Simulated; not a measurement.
# How long does CCSD(T) take for C2H4AuN?

C2H4AuN has 8 atoms, and is taken here as neutral and with spin multiplicity 1. A run at the CCSD(T)/def2-TZVPP level (205 basis functions) needed 2.6 min, on 4 threads of an Arm Neoverse V1, building on an earlier run. Every run below took under five minutes.

Neighbour distances include: Au–N 2.12 Å, C–N 1.15 Å, C–C 1.45 Å, Au–H 1.58 Å. Single points, computed with an electronic-structure code. Settings: no search from other starts; core potential; started from an earlier run. Each one ran with 4 threads of an Arm Neoverse V1.

| Method | Basis | Energy (hartree) | Correlation energy (hartree) | HOMO–LUMO gap (eV) | Wall time | Notes |
| --- | --- | --- | --- | --- | --- | --- |
| BLYP-D4 | def2-TZVP (157 functions) | −269.11688 | – | 3.91 | 1.5 s |  |
| revPBE-D4 | def2-TZVP (157 functions) | −269.23279 | – | 3.90 | 1.4 s |  |
| r²SCAN-D4 | def2-TZVP (157 functions) | −269.14574 | – | 4.33 | 2.7 s |  |
| B3LYP-D4 | def2-TZVP (157 functions) | −269.22898 | – | 5.43 | 2.1 s |  |
| HSE06-D4 | def2-TZVP (157 functions) | −268.98986 | – | 5.04 | 2.5 s |  |
| PBE0-D4 | def2-TZVP (157 functions) | −268.99809 | – | 5.81 | 2.7 s |  |
| PBE-QIDH | def2-TZVP (157 functions) | −268.78124 | – | – | 4.5 s | 3 frozen orbitals |
| MP2 | def2-TZVP (157 functions) | −268.32276 | −0.96724 | – | 1.4 s | 3 frozen orbitals |
| RPA@PBE | def2-TZVP (157 functions) | −268.69431 | −1.39478 | – | 3.1 s | 3 frozen orbitals |
| CCSD(T) | def2-TZVPP (205 functions) | −268.54217 | −1.18448 | – | 2.6 min | 3 frozen orbitals |

No ratio to BLYP-D4/def2-TZVP is drawn for the higher levels, because of different settings or a start from an earlier run.

The CCSD(T)/def2-TZVPP run was launched with `dft run in.yaml --threads 4 --pin off --events-out ev --progress --plain --max-ram 3916MiB`.

Each time is the wall time of a single run on a shared host, where other jobs can slow it. The program was a development build of December 2026, and later builds may differ in speed. Results belong to these settings; their convergence is not shown here.
